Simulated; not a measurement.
# Timings for Ti3Si7: PBE, MP2 and more

Ti3Si7 has 10 atoms, and is taken here with a charge of −1 and with spin multiplicity 6, which need not be its ground state. A run at the MP2/def2-SVPD level (270 basis functions) finished in 3.0 min, on 4 threads of an Arm Neoverse V2, building on an earlier run. Every run below took under ten minutes.

Neighbour distances: Ti–Ti 2.50 to 2.90 Å, Ti–Si 2.47 to 2.84 Å, Si–Si 2.38 to 2.56 Å. Single points, computed with an electronic-structure code. Settings: unrestricted; no search from other starts. Hardware for each run: 4 threads of an Arm Neoverse V2.

| Method | Basis | Energy (hartree) | Correlation energy (hartree) | Wall time | Notes |
| --- | --- | --- | --- | --- | --- |
| PBE-D4 | def2-SVP (219 functions) | −4572.37580 | – | 26 s | started from an earlier run |
| r²SCAN-D4 | def2-SVP (219 functions) | −4573.74917 | – | 86 s | started from an earlier run |
| HF | 6-31G (172 functions) | −4567.12508 | – | 84 s |  |
| BHLYP-D4 | def2-SVP (219 functions) | −4573.73794 | – | 5.0 min | started from an earlier run |
| PBE0-D4 | def2-SVP (219 functions) | −4572.53272 | – | 77 s | started from an earlier run |
| r²SCANh-D4 | def2-SVP (219 functions) | −4573.67815 | – | 2.1 min | started from an earlier run |
| MP2 | def2-SVPD (270 functions) | −4568.21025 | −1.52183 | 3.0 min | 50 frozen orbitals; started from an earlier run |

No ratio to PBE-D4/def2-SVP is drawn for the higher levels, because of different settings or a start from an earlier run. ⟨S²⟩ of the unrestricted determinant reaches 10.04, against 8.75 for a pure spin state.

The MP2/def2-SVPD run was launched with `dft run in.yaml --threads 4 --pin off --events-out ev --progress --plain --max-ram 6963MiB`.

Times are wall-clock times, each measured once on a host shared with other jobs, which makes it rough. The times of the program are those of a development build of December 2026. Results belong to these settings; their convergence is not shown here.
